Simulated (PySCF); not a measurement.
# How long does B3LYP take for C6H13Br?

C6H13Br (SMILES CCCC(C)(C)Br) has 20 atoms, and is taken here as neutral and with spin multiplicity 1. A run at the B3LYP/def2-SVP level (181 basis functions) needed 13 s in PySCF, on 1 thread of an Intel Xeon at 2.8 GHz. Every run below took under a minute.

Neighbour distances: C–Br 2.01 Å, C–C 1.52 to 1.54 Å, C–H 1.09 Å. NMR calculation, run with PySCF 2.14.0 (with in-house routines). Settings: pcSseg-1 (208 functions); density fitting. mPW1PW91 took 36 s on 1 thread of an Intel Xeon at 2.8 GHz. Result: mean C shielding 145.3 ppm, mean H shielding 30.14 ppm, HOMO–LUMO gap 7.51 eV.

The geometry is the same as above. Single point, run with PySCF 2.14.0 (with in-house routines). Settings: def2-SVP (181 functions); density fitting. B3LYP took 13 s on 1 thread of an Intel Xeon at 2.8 GHz. Result: energy −2810.17793 hartree, HOMO–LUMO gap 7.05 eV, dipole 2.32 D.

Times are wall-clock times, each measured once on a host shared with other jobs, which makes it rough. The results hold for the settings shown, and need not be converged.
